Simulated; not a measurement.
# How long does CCSD(T) take for C2H3BO?

C2H3BO (SMILES OC1=CB1) has 7 atoms, and is taken here as neutral and with spin multiplicity 1. A run at the CCSD(T)/def2-TZVPP level (166 basis functions) needed 25 s, on 2 threads of an Arm Neoverse V1. Every run below took under a minute.

Neighbour distances include: C–O 1.32 Å, C–C 1.35 Å, B–C 1.47 Å, O–H 0.96 Å. Single points, run with an electronic-structure code.

| Method | Basis | Energy (hartree) | Correlation energy (hartree) | HOMO–LUMO gap (eV) | Wall time | Hardware | Notes |
| --- | --- | --- | --- | --- | --- | --- | --- |
| BLYP-D4 | def2-TZVPP (166 functions) | −178.05256 | – | 5.89 | 1.6 s | 2 threads, Arm Neoverse V1 |  |
| revPBE-D4 | def2-TZVPP (166 functions) | −178.06248 | – | 5.89 | 1.5 s | 2 threads, Arm Neoverse V1 |  |
| B97M-V | def2-TZVPP (166 functions) | −178.09266 | – | 6.61 | 6.0 s | 2 threads, Arm Neoverse V1 |  |
| r²SCAN-D4 | def2-TZVPP (166 functions) | −177.99814 | – | – | 3.1 s | 2 threads, Arm Neoverse V2 |  |
| CAM-B3LYP-D4 | def2-TZVPP (166 functions) | −178.01588 | – | 10.78 | 2.1 s | 2 threads, Arm Neoverse V1 |  |
| HSE06-D4 | def2-TZVPP (166 functions) | −177.88222 | – | 7.47 | 1.9 s | 2 threads, Arm Neoverse V1 |  |
| PBE0-D4 | def2-TZVPP (166 functions) | −177.89208 | – | 8.26 | 1.9 s | 2 threads, Arm Neoverse V1 |  |
| PBE-QIDH | def2-TZVPP (166 functions) | −177.85667 | – | – | 3.2 s | 2 threads, Arm Neoverse V1 | 4 frozen orbitals |
| MP2 | def2-QZVPP (318 functions) | −177.72899 | −0.67965 | – | 11 s | 2 threads, Arm Neoverse V1 | 4 frozen orbitals |
| RPA@PBE | def2-TZVPP (166 functions) | −178.01773 | −1.01428 | – | 3.2 s | 2 threads, Arm Neoverse V1 | 4 frozen orbitals |
| CCSD(T) | def2-TZVPP (166 functions) | −177.72394 | −0.68251 | – | 25 s | 2 threads, Arm Neoverse V1 | 4 frozen orbitals |

On like hardware and at like settings, PBE-QIDH/def2-TZVPP took about 2.0 times as long as BLYP-D4/def2-TZVPP, RPA@PBE/def2-TZVPP about 2.0 times and CCSD(T)/def2-TZVPP about 16 times. No ratio to BLYP-D4/def2-TZVPP is drawn for r²SCAN-D4/def2-TZVPP or MP2/def2-QZVPP, since the runs differ in hardware or settings.

The CCSD(T)/def2-TZVPP run was launched with `dft run in.yaml --threads 2 --pin off --events-out ev --progress --plain --max-ram 4352MiB`.

Each time is the wall time of a single run on a shared host, where other jobs can slow it. The program was a development build of December 2026, and later builds may differ in speed. Unless noted, its times include a search for a lower state from other starts. The results hold for the settings shown, and need not be converged.
